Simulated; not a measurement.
# What HF and r²SCAN cost for C3H2NNa

C3H2NNa (SMILES C=C=C=[N][Na]) has 7 atoms, and is taken here as neutral and with spin multiplicity 1. A run at the r²SCAN-D4/def2-SVP level (81 basis functions) finished in 1.1 s, on 1 thread of an Intel Xeon 6975P-C (Granite Rapids). Every run below took under ten seconds.

Neighbour distances: Na–N 2.04 Å, C–N 1.19 Å, C–C 1.32 Å, C–H 1.08 to 1.09 Å. Single points, run with an electronic-structure code. Each run used 1 thread of an Intel Xeon 6975P-C (Granite Rapids).
- r²SCAN-D4 (def2-SVP, 81 functions; no search from other starts): 1.1 s; energy −332.17681 hartree
- HF (STO-3G, 31 functions): 0.12 s; energy −326.84744 hartree

No ratio is drawn from the two times, since the runs differ in settings.

The r²SCAN-D4/def2-SVP run was launched with `dft run input.yaml --threads 1 --pin off --max-ram 2610MiB --events-out events.jsonl --progress --plain --runs-dir runs`.

Each time is the wall time of a single run on a host shared with other jobs, which makes it rough. The program was a development build of December 2026, and later builds may differ in speed. Unless noted, its times include a search for a lower state from other starts. The results hold for the settings shown, and need not be converged.
